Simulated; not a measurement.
# BSi2NH8 at 2 levels of theory: results, times and hardware

BSi2NH8 (SMILES BN([SiH3])[SiH3]) has 12 atoms, and is taken here as neutral and with spin multiplicity 3, which need not be its ground state. A run at the PBE0/def2-TZVPD level (232 basis functions) took 53 s, on 2 threads of an Intel Xeon at 2.7 GHz. Every run below took under a minute.

Neighbour distances: Si–N 1.77 Å, B–N 1.41 Å, Si–H 1.49 Å, B–H 1.21 Å. Single point, computed with an electronic-structure code. Settings: def2-TZVPD (232 functions); unrestricted. PBE0 took 53 s on 2 threads of an Intel Xeon at 2.7 GHz. Result: energy −662.93749 hartree.

Another geometry was used too. Neighbour distances: Si–N 1.76 Å, B–N 1.41 Å, Si–H 1.46 to 1.47 Å, B–H 1.17 Å. Single point, computed with an electronic-structure code. Settings: def2-SVP (104 functions); unrestricted; no search from other starts. r²SCAN-D4 took 3.9 s on 2 threads of an Intel Xeon at 2.7 GHz. Result: energy −662.88696 hartree.

The PBE0/def2-TZVPD run was launched with `dft run input.yaml --threads 2 --pin off --max-ram 4350MiB --events-out events.jsonl --progress --plain --runs-dir runs`.

Each time is the wall time of a single run on a host shared with other jobs, which makes it rough. The program was a development build of December 2026, and later builds may differ in speed. Unless noted, its times include a search for a lower state from other starts. Results belong to these settings; their convergence is not shown here.
